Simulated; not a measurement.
# How long does CCSD(T) take for CH3FSSi?

CH3FSSi (SMILES CS[Si]F) has 7 atoms, and is taken here as neutral and with spin multiplicity 1. A run at the CCSD(T)/def2-QZVPP level (344 basis functions) needed 11 s, on one NVIDIA H100 GPU and 2 threads of an AMD EPYC 7R13 (Zen 3).

Neighbour distances: Si–S 2.14 Å, Si–F 1.62 Å, C–S 1.82 Å, C–H 1.09 Å. Single points, computed with an electronic-structure code.

| Method | Basis | Energy (hartree) | Correlation energy (hartree) | HOMO–LUMO gap (eV) | Dipole (D) | Wall time | Hardware | Notes |
| --- | --- | --- | --- | --- | --- | --- | --- | --- |
| BLYP-D4 | def2-TZVPP (188 functions) | −827.56703 | – | 3.25 | – | 1.8 s | 2 threads, AMD EPYC 7R13 (Zen 3) |  |
| revPBE-D4 | def2-TZVPP (188 functions) | −827.41897 | – | 3.25 | – | 1.9 s | 2 threads, AMD EPYC 7R13 (Zen 3) |  |
| B97M-V | def2-TZVPP (188 functions) | −827.36904 | – | 3.64 | – | 7.0 s | 2 threads, AMD EPYC 7R13 (Zen 3) |  |
| r²SCAN-D4 | def2-TZVPP (188 functions) | −827.45969 | – | 3.52 | 1.51 | 4.0 s | 2 threads, AMD EPYC 7R13 (Zen 3) | also forces |
| HSE06-D4 | def2-TZVPP (188 functions) | −827.15811 | – | 4.33 | – | 2.8 s | 2 threads, AMD EPYC 7R13 (Zen 3) |  |
| PBE0-D4 | def2-TZVPP (188 functions) | −827.17852 | – | 5.10 | – | 2.6 s | 2 threads, AMD EPYC 7R13 (Zen 3) |  |
| r²SCANh-D4 | def2-TZVPP (188 functions) | −827.44841 | – | 4.23 | – | 4.1 s | 2 threads, AMD EPYC 7R13 (Zen 3) |  |
| B2PLYP | def2-TZVPP (188 functions) | −827.24450 | – | – | – | 4.6 s | 2 threads, AMD EPYC 7R13 (Zen 3) | 12 frozen orbitals |
| RPA@PBE | def2-TZVPP (188 functions) | −826.75011 | −1.14716 | – | – | 3.8 s | 2 threads, AMD EPYC 7R13 (Zen 3) | 12 frozen orbitals |
| CCSD(T) | def2-TZVPP (188 functions) | −826.42262 | −0.76648 | – | – | 3.0 s | 1 × NVIDIA H100 + 2 threads, AMD EPYC 7R13 (Zen 3) | 12 frozen orbitals |
| CCSD(T) | def2-QZVPP (344 functions) | −826.50597 | −0.82308 | – | – | 11 s | 1 × NVIDIA H100 + 2 threads, AMD EPYC 7R13 (Zen 3) | 12 frozen orbitals |

On like hardware and at like settings, r²SCANh-D4/def2-TZVPP took about 0.59 times as long as B97M-V/def2-TZVPP. A ratio under one can come from fewer iterations or a quieter host. No ratio to B97M-V/def2-TZVPP is drawn for the other higher levels, because of different hardware or settings or possibly different loads on the hosts.

The CCSD(T)/def2-QZVPP run was launched with `dft run in.yaml --threads 2 --pin off --events-out ev --progress --plain --max-ram 22528MiB --backend cuda --devices 0, --max-vram 18GiB`.

Each time is the wall time of a single run on a shared host, where other jobs can slow it. Other jobs may have used the GPU too. The program was a development build of December 2026, and later builds may differ in speed. Unless noted, its times include a search for a lower state from other starts. Results belong to these settings; their convergence is not shown here.
